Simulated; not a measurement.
AlAsH6O3 at 12 levels of theory: results, times and hardware

AlAsH6O3 has 11 atoms, and is taken here as neutral and with spin multiplicity 1. A run at the CCSD(T)/def2-TZVPP level (267 basis functions) needed 4.2 min, on 8 threads of an Intel Xeon at 2.5 GHz.

Neighbour distances: Al–As 2.63 Å, Al–O 1.69 to 1.80 Å, As–H 1.51 to 1.85 Å, O–H 0.95 to 0.96 Å. The geometry comes from a search for a transition state. Single points, run with an electronic-structure code. Each run used 8 threads of an Intel Xeon at 2.5 GHz.

Method     Basis                       Energy (hartree)  Correlation energy (hartree)  HOMO–LUMO gap (eV)  Wall time  Notes
LDA        def2-TZVPP (267 functions)  −2701.86196       –                             –                   3.6 s
PBE-D4     def2-TZVPP (267 functions)  −2707.12813       –                             –                   4.0 s
B97M-V     def2-TZVPP (267 functions)  −2707.28946       –                             –                   10 s
r²SCAN-D4  def2-TZVPP (267 functions)  −2707.69786       –                             –                   6.5 s
HF         STO-3G (48 functions)       −2673.33728       –                             –                   0.97 s
B3LYP-D4   def2-TZVPP (267 functions)  −2707.91809       –                             –                   6.0 s
PBE0-D4    def2-TZVPP (267 functions)  −2707.21131       –                             6.72                6.5 s
ωB97M-V    def2-TZVPP (267 functions)  −2707.61474       –                             –                   11 s
B2PLYP     def2-TZVPP (267 functions)  −2707.20043       –                             –                   11 s       17 frozen orbitals
MP2        def2-QZVPP (510 functions)  −2705.96265       −1.47182                      –                   47 s       17 frozen orbitals
RPA@PBE    def2-TZVPP (267 functions)  −2706.07696       −1.72344                      –                   17 s       17 frozen orbitals
CCSD(T)    def2-TZVPP (267 functions)  −2705.60505       −1.17830                      –                   4.2 min    17 frozen orbitals

At the same numerical settings on the same kind of machine, ωB97M-V/def2-TZVPP took about 2.7 times as long as PBE-D4/def2-TZVPP, B2PLYP/def2-TZVPP about 2.6 times and CCSD(T)/def2-TZVPP about 62 times. No ratio to PBE-D4/def2-TZVPP is drawn for MP2/def2-QZVPP or RPA@PBE/def2-TZVPP, because of different settings or possibly different loads on the hosts.

The CCSD(T)/def2-TZVPP run was launched with:
    dft run in.yaml --threads 8 --pin off --events-out ev --progress --plain --max-ram 19148MiB

Times are wall-clock times, each measured once on a host shared with other jobs, which makes it rough. The times of the program are those of a development build of December 2026. Unless noted, its times include a search for a lower state from other starts. Results belong to these settings; their convergence is not shown here.
